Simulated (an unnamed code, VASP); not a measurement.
# How long does HSE06 take for B4AsN3?

The system is a crystal of composition B4AsN3. A run at the HSE06 level (8 atoms, 6×4×4 k mesh) needed 6.4 min in the unnamed code, on 4 threads of an Intel Xeon at 2.5 GHz (Skylake/Cascade Lake).

Cell: 8 atoms, space group Pmm2, edges of 2.772, 5.625 and 3.906 Å, angles of 90°, 7.61 Å³ per atom. Single points with forces, stress and bands on a path, computed with the unnamed code. Settings: no spin polarisation. Hardware for each run: 4 threads of an Intel Xeon at 2.5 GHz (Skylake/Cascade Lake).

| Method | Basis | k mesh | Gap (eV) | Pressure (GPa) | Largest force (eV/Å) | Wall time | Notes |
| --- | --- | --- | --- | --- | --- | --- | --- |
| PBE | PAW, 420 eV | 10×4×6 | none | 3.2 | 0.460 | 19 s | also fields on a grid |
| r²SCAN | PAW, 500 eV | 10×4×6 | none | 0.0 | 0.006 | 23 s |  |
| HSE06 | PAW, 420 eV | 6×4×4 | 0.46 | −3.3 | 0.156 | 6.4 min | also fields on a grid |

No ratio to PBE is drawn for r²SCAN or HSE06, since the runs differ in settings.

Starting cell: 8 atoms, space group Pmm2, edges of 2.774, 5.654 and 3.920 Å, angles of 90°, 7.68 Å³ per atom. Relaxation of cell and atoms, computed with VASP 6.6.1. Settings: plane waves to 600 eV with PAW (As, B, N); an 8×4×6 k mesh; no spin polarisation. r²SCAN result: relaxed volume 7.64 Å³/atom, no gap.

The HSE06 run was launched with `dft run input.yaml --threads 4 --pin off --max-ram 6451MiB --backend cpu --events-out ev --progress --plain --runs-dir out`.

Times are wall-clock times, each measured once on a host shared with other jobs, which makes it rough. The times of the unnamed code are those of a development build of December 2026. Gaps are read on the k mesh, which can miss the band edges. The results hold for the settings shown, and need not be converged.
